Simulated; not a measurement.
# ZnBGePH3 at 2 levels of theory: results, times and hardware

ZnBGePH3 has 7 atoms, and is taken here with a charge of +1 and with spin multiplicity 1. A run at the r²SCAN-D4/def2-SVP level (110 basis functions) took 2.2 s, on 2 threads of an Intel Xeon at 2.7 GHz. Every run below took under ten seconds.

Neighbour distances include: Zn–Ge 2.58 Å, Ge–P 2.17 Å, B–Ge 2.45 Å, B–P 1.84 Å. Single points, run with an electronic-structure code. Hardware for each run: 2 threads of an Intel Xeon at 2.7 GHz.
- r²SCAN-D4 (def2-SVP, 110 functions; no search from other starts): 2.2 s; energy −4223.39220 hartree
- HF (STO-3G, 53 functions): 2.7 s; energy −4171.78513 hartree

No ratio is drawn from the two times, since the runs differ in settings.

The r²SCAN-D4/def2-SVP run was launched with `dft run input.yaml --threads 2 --pin off --max-ram 4350MiB --events-out events.jsonl --progress --plain --runs-dir runs`.

Times are wall-clock times, each measured once on a host shared with other jobs, which makes it rough. The program was a development build of December 2026, and later builds may differ in speed. Unless noted, its times include a search for a lower state from other starts. Results belong to these settings; their convergence is not shown here.
